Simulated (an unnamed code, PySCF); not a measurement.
# How long does MP2 take for C4H7B?

C4H7B (SMILES BC=CC=C) has 12 atoms, and is taken here as neutral and with spin multiplicity 1. A run at the MP2/def2-TZVPP level (253 basis functions) took 7.2 s in the unnamed code, on 2 threads of an Intel Xeon Platinum 8259CL (Cascade Lake).

Neighbour distances: C–C 1.34 to 1.45 Å, B–C 1.54 Å, C–H 1.09 to 1.10 Å, B–H 1.21 Å. NMR calculations, run with PySCF 2.14.0 (with in-house routines). Settings: pcSseg-2 (278 functions); density fitting.

| Method | Mean C shielding (ppm) | Mean H shielding (ppm) | HOMO–LUMO gap (eV) |
| --- | --- | --- | --- |
| LDA | 21.6 | 23.57 | 3.07 |
| PBE | 27.6 | 24.19 | 3.11 |
| B3LYP | 27.2 | 24.58 | 4.50 |
| PBE0 | 32.1 | 24.31 | 4.89 |

Another geometry was used too. Neighbour distances: C–C 1.36 to 1.45 Å, B–C 1.54 Å, C–H 1.10 to 1.11 Å, B–H 1.22 Å. Single points, computed with the unnamed code. Each run used 2 threads of an Intel Xeon Platinum 8259CL (Cascade Lake).

| Method | Basis | Energy (hartree) | Correlation energy (hartree) | Wall time | Notes |
| --- | --- | --- | --- | --- | --- |
| MP2 | def2-TZVPP (253 functions) | −180.98680 | −0.74329 | 7.2 s | 5 frozen orbitals |
| CCSD(T) | def2-SVP (105 functions) | −180.74187 | −0.69518 | 7.5 s | 5 frozen orbitals |

No cost ratio is given, since the runs differ in settings.

Another geometry was used too. Neighbour distances: C–C 1.33 to 1.44 Å, B–C 1.54 Å, C–H 1.08 to 1.09 Å, B–H 1.17 Å. Single point, run with the unnamed code. Settings: def2-SVP (105 functions); no search from other starts. r²SCAN-D4 took 1.7 s on 2 threads of an Intel Xeon at 2.7 GHz. Result: energy −181.16719 hartree.

The MP2/def2-TZVPP run was launched with `dft run input.yaml --threads 2 --pin off --max-ram 5220MiB --events-out events.jsonl --progress --plain --runs-dir runs`.

Each time is the wall time of a single run on a host shared with other jobs, which makes it rough. The unnamed code was a development build of December 2026, and later builds may differ in speed. Unless noted, its times include a search for a lower state from other starts. The results hold for the settings shown, and need not be converged.
